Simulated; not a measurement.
# Ba8Zr3Sn5O24: results and run times by method

The system is a periodic cell of composition Ba8Zr3Sn5O24. A run at the r²SCAN level (40 atoms, 1×1×1 shifted k mesh) took 16 s, on 7 threads of an Arm Neoverse V2. Every run below took under a minute.

Starting cell: 40 atoms, edges of 8.289 Å, angles of 90°, 14.24 Å³ per atom. Relaxation of the atoms and part of the cell, computed with an electronic-structure code. Further output: populations. Settings: plane waves to 420 eV with PAW; a 1×1×1 shifted k mesh; no spin polarisation; symmetry off. PBEsol took 28 s on 7 threads of an Arm Neoverse V2. Result: relaxed volume 14.21 Å³/atom, gap 3.91 eV.

Another cell: 40 atoms, edges of 8.284 Å, angles of 90°, 14.21 Å³ per atom. Single point with forces, populations and analysis of states, run with an electronic-structure code. Settings: plane waves to 500 eV with PAW; a 1×1×1 shifted k mesh; no spin polarisation; symmetry off. r²SCAN took 16 s on 7 threads of an Arm Neoverse V2. Result: gap 4.65 eV, largest force 0.241 eV/Å.

The r²SCAN run was launched with `dft run in.yaml --threads 7 --pin off --max-ram 13300MiB --runs-dir r --events-out ev --progress --plain`.

Times are wall-clock times, each measured once on a shared host, where other jobs can slow it. The times of the program are those of a development build of December 2026. Gaps are read on the k mesh, which can miss the band edges. The 1×1×1 mesh is coarse, and a denser one would cost more. The results hold for the settings shown, and need not be converged.
